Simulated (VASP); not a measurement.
# What PBE and r²SCAN cost for ZrB2

The system is a crystal of composition ZrB2. A run at the r²SCAN level (6 atoms, 8×8×8 k mesh) took 6.7 min in VASP, with 1 MPI rank on an Intel Xeon Platinum 8259CL (Cascade Lake).

Starting cell: 6 atoms, space group Cmcm, edges of 6.289, 6.289 and 4.123 Å, angles of 90°, 90° and 155°, 11.47 Å³ per atom. Relaxation of cell and atoms, run with VASP 6.6.1. Settings: plane waves to 500 eV with PAW (B, Zr_sv); a 6×6×4 k mesh; no spin polarisation. PBE took 63 min with 1 MPI rank on an AMD EPYC (Zen 3). Result: relaxed volume 11.75 Å³/atom, no gap.

Another cell: 6 atoms, space group Cmcm, edges of 3.192, 6.530 and 3.149 Å, angles of 90°, 90° and 75.9°, 10.61 Å³ per atom. Single point with forces, stress and fields on a grid, run with VASP 6.6.1. Settings: plane waves to 520 eV with PAW (B, Zr_sv); an 8×8×8 k mesh; no spin polarisation. r²SCAN took 6.7 min with 1 MPI rank on an Intel Xeon Platinum 8259CL (Cascade Lake). Result: no gap, pressure 29.6 GPa, largest force 3.271 eV/Å.

The forces show that the atoms are well away from equilibrium. The time of r²SCAN includes a first step with PBE, which took 1.9 min.

Each step of the r²SCAN run was launched with `mpirun -np 1 vasp_std > vasp.out`.

Times are wall-clock times, each measured once on a shared host, where other jobs can slow it. The results hold for the settings shown, and need not be converged.
